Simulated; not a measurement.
# C6H5 at 2 levels of theory: results, times and hardware

C6H5 (SMILES [C-]#CC(C)C#C) has 11 atoms, and is taken here with a charge of −1 and with spin multiplicity 1. A run at the r²SCAN-D4/def2-SVPD level (160 basis functions) needed 2.5 s, on 2 threads of an Intel Xeon at 2.7 GHz.

Neighbour distances: C–C 1.20 to 1.54 Å, C–H 1.05 to 1.11 Å. Single points, computed with an electronic-structure code. Each one ran with 2 threads of an Intel Xeon at 2.7 GHz.
- r²SCAN-D4 (def2-SVPD, 160 functions; no search from other starts): 2.5 s; energy −231.17506 hartree
- HF (STO-3G, 35 functions): 0.22 s; energy −226.95940 hartree

No ratio is drawn from the two times, since the runs differ in settings.

The r²SCAN-D4/def2-SVPD run was launched with `dft run input.yaml --threads 2 --pin off --max-ram 5220MiB --events-out events.jsonl --progress --plain --runs-dir runs`.

Times are wall-clock times, each measured once on a host shared with other jobs, which makes it rough. The times of the program are those of a development build of December 2026. Unless noted, its times include a search for a lower state from other starts. The results hold for the settings shown, and need not be converged.
